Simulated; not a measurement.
Timings for C2H6ClIn: LDA, CCSD(T) and more

C2H6ClIn has 10 atoms, and is taken here as neutral and with spin multiplicity 1. A run at the CCSD(T)/def2-TZVPP level (238 basis functions) finished in 3.0 min, on 4 threads of an Arm Neoverse V1. Every run below took under five minutes.

Neighbour distances include: In–Cl 2.94 Å, In–C 2.19 Å, C–Cl 1.83 Å, C–C 1.50 Å. Single points, run with an electronic-structure code. Settings: core potential. Each run used 4 threads of an Arm Neoverse V1.

Method        Basis                       Energy (hartree)  Correlation energy (hartree)  HOMO–LUMO gap (eV)  Dipole (D)  Wall time  Notes
LDA           def2-TZVPP (238 functions)  −727.60073        –                             4.20                –           1.4 s
revPBE-D4     def2-TZVPP (238 functions)  −730.13522        –                             4.40                –           2.6 s
B97M-V        def2-TZVPP (238 functions)  −730.06059        –                             4.68                –           11 s
r²SCAN-D4     def2-TZVPP (238 functions)  −730.16311        –                             4.89                2.20        6.0 s      also forces
CAM-B3LYP-D4  def2-TZVPP (238 functions)  −730.12128        –                             8.29                –           5.5 s
HSE06-D4      def2-TZVPP (238 functions)  −729.91182        –                             5.45                –           5.5 s
PBE0-D4       def2-TZVPP (238 functions)  −729.92673        –                             6.20                –           3.2 s
PBE-QIDH      def2-TZVPP (238 functions)  −729.62189        –                             –                   –           8.5 s      11 frozen orbitals
MP2           def2-QZVPP (446 functions)  −729.03473        −1.07053                      –                   –           37 s       11 frozen orbitals
RPA@PBE       def2-TZVPP (238 functions)  −729.23908        −1.34845                      –                   –           6.0 s      11 frozen orbitals
CCSD(T)       def2-TZVPP (238 functions)  −728.85908        −0.91275                      –                   –           3.0 min    11 frozen orbitals

On like hardware and at like settings, PBE-QIDH/def2-TZVPP took about 6.3 times as long as LDA/def2-TZVPP, RPA@PBE/def2-TZVPP about 4.5 times and CCSD(T)/def2-TZVPP about 130 times. No ratio to LDA/def2-TZVPP is drawn for r²SCAN-D4/def2-TZVPP or MP2/def2-QZVPP, since the runs differ in settings.

The CCSD(T)/def2-TZVPP run was launched with:
    dft run in.yaml --threads 4 --pin off --events-out ev --progress --plain --max-ram 10444MiB

Each time is the wall time of a single run on a host shared with other jobs, which makes it rough. The program was a development build of December 2026, and later builds may differ in speed. Unless noted, its times include a search for a lower state from other starts. Results belong to these settings; their convergence is not shown here.
